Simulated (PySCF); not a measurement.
# C3H12O3SSi2: results and run times by method

C3H12O3SSi2 has 21 atoms, and is taken here as neutral and with spin multiplicity 1. An NMR calculation at the PBE0/pcSseg-1 level (234 basis functions) took 32 s in PySCF, on 2 threads of an Intel Xeon 6975P-C (Granite Rapids).

Neighbour distances include: Si–S 2.15 to 2.16 Å, Si–O 1.64 Å, C–O 1.40 to 1.41 Å, Si–H 1.49 Å. NMR calculations, computed with PySCF 2.14.0 (with in-house routines). Settings: pcSseg-1 (234 functions); density fitting. Each run used 2 threads of an Intel Xeon 6975P-C (Granite Rapids).

| Method | Mean C shielding (ppm) | Mean H shielding (ppm) | HOMO–LUMO gap (eV) | Wall time | Notes |
| --- | --- | --- | --- | --- | --- |
| KT2 | 129.6 | 27.24 | 5.45 | 27 s |  |
| PBE0 | 132.2 | 27.43 | 7.62 | 32 s | also field gradients and fields on a grid |

No cost ratio is given, since the runs differ in settings.

Each time is the wall time of a single run on a shared host, where other jobs can slow it. Results belong to these settings; their convergence is not shown here.
